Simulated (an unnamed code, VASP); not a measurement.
# BaSrI4: results and run times by method

The system is a crystal of composition BaSrI4. A relaxation of cell and atoms at the r²SCAN+rVV10 level (6 atoms, 6×6×4 k mesh) finished in 7.5 min in the unnamed code, on 2 threads of an Arm Neoverse V2.

Starting cell: 6 atoms, space group C2/m, edges of 8.549, 8.549 and 8.504 Å, angles of 119.6°, 119.6° and 33.2°, 48.64 Å³ per atom. Relaxation of cell and atoms, computed with the unnamed code. Settings: plane waves to 500 eV with PAW; a 6×6×4 k mesh; no spin polarisation. r²SCAN+rVV10 took 7.5 min on 2 threads of an Arm Neoverse V2. Result: relaxed volume 48.32 Å³/atom, gap 3.89 eV.

The cell is the same as at the start above. Single point with forces, stress and fields on a grid, computed with VASP 6.6.1. Settings: plane waves to 500 eV with PAW (Ba_sv, I, Sr_sv); a 6×6×4 k mesh; no spin polarisation; PBEsol. Result: gap 3.50 eV, pressure 0.2 GPa, largest force 0.052 eV/Å.

The r²SCAN+rVV10 run was launched with `dft run input.yaml --threads 2 --pin off --max-ram 2211MiB --backend cpu --events-out ev --progress --plain --runs-dir out`.

Times are wall-clock times, each measured once on a host shared with other jobs, which makes it rough. The unnamed code was a development build of December 2026, and later builds may differ in speed. Gaps are read on the k mesh, which can miss the band edges. Results belong to these settings; their convergence is not shown here.
